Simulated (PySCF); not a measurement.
# What ωB97X and PBE0 cost for C7H5O3

C7H5O3 (SMILES O=C([O-])c1cccc(O)c1) has 15 atoms, and is taken here with a charge of −1 and with spin multiplicity 1. A TDDFT calculation at the PBE0/def2-SVPD level (249 basis functions) needed 54 s in PySCF, on 1 thread of an Arm Neoverse V2. Every run below took under a minute.

Neighbour distances: C–O 1.24 to 1.38 Å, C–C 1.38 to 1.56 Å, O–H 0.96 Å, C–H 1.08 Å. TDDFT calculation with polarisability and fields on a grid, run with PySCF 2.14.0 (with in-house routines). Settings: def2-SVPD (249 functions); density fitting. PBE0 (6 singlets and 2 triplets) took 54 s on 1 thread of an Arm Neoverse V2. Result: lowest singlet excitation 3.90 eV, HOMO–LUMO gap 5.14 eV.

Another geometry was used too. Neighbour distances: C–O 1.25 to 1.37 Å, C–C 1.39 to 1.55 Å, O–H 0.96 Å, C–H 1.09 to 1.10 Å. Single point with fields on a grid, run with PySCF 2.14.0 (with in-house routines). Settings: ma-def2-SVP (205 functions); density fitting. ωB97X-D3(BJ) took 18 s on 1 thread of an Arm Neoverse V2. Result: energy −495.32163 hartree, HOMO–LUMO gap 8.97 eV.

Each time is the wall time of a single run on a host shared with other jobs, which makes it rough. Results belong to these settings; their convergence is not shown here.
